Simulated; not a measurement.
# Cs3Cl3 at 3 levels of theory: results, times and hardware

Cs3Cl3 has 6 atoms, and is taken here as neutral and with spin multiplicity 3, which need not be its ground state. A run at the PBE0-D4/def2-TZVP level (198 basis functions) finished in 47 s, on 4 threads of an Arm Neoverse V1. Every run below took under five minutes.

Neighbour distances: Cs–Cs 4.12 to 4.80 Å, Cs–Cl 3.16 to 3.41 Å. Single points, computed with an electronic-structure code. Settings: def2-TZVP (198 functions); unrestricted; no search from other starts; core potential. Hardware for each run: 4 threads of an Arm Neoverse V1.
- PBE-D4 (started from an earlier run): 42 s; energy −1440.74785 hartree
- r²SCAN-D4 (started from an earlier run): 79 s; energy −1441.22613 hartree
- PBE0-D4: 47 s; energy −1440.81691 hartree

No ratio to PBE-D4 is drawn for r²SCAN-D4 or PBE0-D4, because of different settings or a start from an earlier run.

The PBE0-D4 run was launched with `dft run in.yaml --threads 4 --pin off --events-out ev --progress --plain --max-ram 3916MiB`.

Each time is the wall time of a single run on a shared host, where other jobs can slow it. The program was a development build of December 2026, and later builds may differ in speed. The results hold for the settings shown, and need not be converged.
